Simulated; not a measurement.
# What PBEsol and HSE06 cost for Cd8In16SbS31

The system is a supercell of composition Cd8In16SbS31 with a charge of −1 per cell. A relaxation of the atoms at the HSE06 level (56 atoms, 1×1×1 shifted k mesh) finished in 27 s, on one NVIDIA GB200 GPU and 8 threads of an Arm Neoverse V2. Every run below took under a minute.

Starting cell: 56 atoms, edges of 10.849 Å, angles of 90°, 22.81 Å³ per atom. Relaxation of the atoms, run with an electronic-structure code. Further output: populations and analysis of states. Settings: plane waves to 420 eV with PAW; a 1×1×1 shifted k mesh; no spin polarisation; symmetry off. HSE06 took 27 s on one NVIDIA GB200 GPU and 8 threads of an Arm Neoverse V2. Result: gap 2.43 eV.

Starting cell: 56 atoms, edges of 10.849 Å, angles of 90°, 22.81 Å³ per atom. Its atoms' positions may differ from those above. Relaxation of the atoms, run with an electronic-structure code. Further output: populations. Settings: plane waves to 420 eV with PAW; a 1×1×1 shifted k mesh; no spin polarisation; symmetry off. PBEsol took 4.7 s on one NVIDIA GB200 GPU and 8 threads of an Arm Neoverse V2. Result: gap 1.50 eV.

The HSE06 run was launched with `dft run in.yaml --threads 8 --pin off --max-ram 118750MiB --runs-dir r --events-out ev --progress --plain --backend cuda --devices 0, --max-vram 170GiB`.

Times are wall-clock times, each measured once on a shared host, where other jobs can slow it. Other jobs may have used the GPU too. The program was a development build of December 2026, and later builds may differ in speed. Gaps lie between the cell's highest filled and lowest empty level on the k mesh. Results belong to these settings; their convergence is not shown here.
